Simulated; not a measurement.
How long does CCSD(T) take for CH3NOSZn?

CH3NOSZn (SMILES [NH2][Zn][C](=O)S) has 8 atoms, and is taken here as neutral and with spin multiplicity 1. A run at the CCSD(T)/def2-TZVPP level (241 basis functions) finished in 3.3 min, on 4 threads of an Arm Neoverse V2. Every run below took under five minutes.

Neighbour distances include: Zn–N 1.81 Å, Zn–C 1.97 Å, C–S 1.79 Å, C–O 1.20 Å. Single points, run with an electronic-structure code. Hardware for each run: 4 threads of an Arm Neoverse V2.

Method        Basis                       Energy (hartree)  Correlation energy (hartree)  HOMO–LUMO gap (eV)  Dipole (D)  Wall time  Notes
LDA           def2-TZVPP (241 functions)  −2341.97233       –                             3.24                –           1.4 s
BLYP-D4       def2-TZVPP (241 functions)  −2347.63024       –                             3.29                –           2.5 s
B97M-V        def2-TZVPP (241 functions)  −2347.07165       –                             3.76                –           10 s
r²SCAN-D4     def2-TZVPP (241 functions)  −2347.43722       –                             3.64                1.72        6.0 s      also forces
CAM-B3LYP-D4  def2-TZVPP (241 functions)  −2347.62059       –                             7.85                –           4.4 s
HSE06-D4      def2-TZVPP (241 functions)  −2346.97184       –                             4.69                –           4.3 s
PBE0-D4       def2-TZVPP (241 functions)  −2346.98894       –                             5.46                –           3.9 s
PBE-QIDH      def2-TZVPP (241 functions)  −2346.62204       –                             –                   –           7.0 s      17 frozen orbitals
MP2           def2-QZVPP (431 functions)  −2345.77763       −1.38510                      –                   –           22 s       17 frozen orbitals
RPA@PBE       def2-TZVPP (241 functions)  −2346.10478       −1.86854                      –                   –           6.0 s      17 frozen orbitals
CCSD(T)       def2-TZVPP (241 functions)  −2345.64599       −1.31462                      –                   –           3.3 min    17 frozen orbitals

With matching settings and hardware, PBE-QIDH/def2-TZVPP took about 4.8 times as long as LDA/def2-TZVPP, RPA@PBE/def2-TZVPP about 4.1 times and CCSD(T)/def2-TZVPP about 130 times. No ratio to LDA/def2-TZVPP is drawn for r²SCAN-D4/def2-TZVPP or MP2/def2-QZVPP, since the runs differ in settings.

The CCSD(T)/def2-TZVPP run was launched with:
    dft run in.yaml --threads 4 --pin off --events-out ev --progress --plain --max-ram 10444MiB

Times are wall-clock times, each measured once on a host shared with other jobs, which makes it rough. The times of the program are those of a development build of December 2026. Unless noted, its times include a search for a lower state from other starts. Results belong to these settings; their convergence is not shown here.
